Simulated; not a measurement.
# Timings for YbI3: PBE and r²SCAN

The system is a crystal of composition YbI3. A run at the r²SCAN level (4 atoms, 8×8×8 k mesh) finished in 56 s, on 2 threads of an Arm Neoverse V2. Every run below took under a minute.

Cell: 4 atoms, space group Fm-3m, edges of 5.801 Å, angles of 60°, 34.51 Å³ per atom. Single points with forces and stress, computed with an electronic-structure code. Settings: an 8×8×8 k mesh. Each run used 2 threads of an Arm Neoverse V2.
- PBE (plane waves to 420 eV with PAW; no spin polarisation): 5.3 s; no gap, pressure 0.0 GPa
- r²SCAN (plane waves to 500 eV with PAW; spin-polarised; also populations and fields on a grid): 56 s; no gap, pressure 0.0 GPa, net moment 0.94 μB

No cost ratio is given, since the runs differ in settings.

The r²SCAN run was launched with `dft run input.yaml --threads 2 --pin off --max-ram 2662MiB --backend cpu --events-out ev --progress --plain --runs-dir out`.

Times are wall-clock times, each measured once on a host shared with other jobs, which makes it rough. The program was a development build of December 2026, and later builds may differ in speed. With spin, its times can include a search for a lower state. The results hold for the settings shown, and need not be converged.
